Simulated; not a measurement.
# The cost of calculations on C3H8LiO

C3H8LiO (SMILES [Li][O+](C)CC) has 13 atoms, and is taken here with a charge of +1 and with spin multiplicity 1. A run at the r²SCAN-D4/def2-SVP level (105 basis functions) needed 1.9 s, on 2 threads of an Arm Neoverse V1. Every run below took under ten seconds.

Neighbour distances: C–O 1.43 Å, C–C 1.51 Å, Li–O 1.76 Å, C–H 1.09 to 1.10 Å. Single points, computed with an electronic-structure code. Hardware for each run: 2 threads of an Arm Neoverse V1.

| Method | Basis | Energy (hartree) | Wall time | Notes |
| --- | --- | --- | --- | --- |
| r²SCAN-D4 | def2-SVP (105 functions) | −201.42198 | 1.9 s | no search from other starts |
| HF | STO-3G (33 functions) | −197.98278 | 0.16 s |  |

No ratio is drawn from the two times, since the runs differ in settings.

The r²SCAN-D4/def2-SVP run was launched with `dft run input.yaml --threads 2 --pin off --max-ram 4350MiB --events-out events.jsonl --progress --plain --runs-dir runs`.

Each time is the wall time of a single run on a host shared with other jobs, which makes it rough. The program was a development build of December 2026, and later builds may differ in speed. Unless noted, its times include a search for a lower state from other starts. The results hold for the settings shown, and need not be converged.
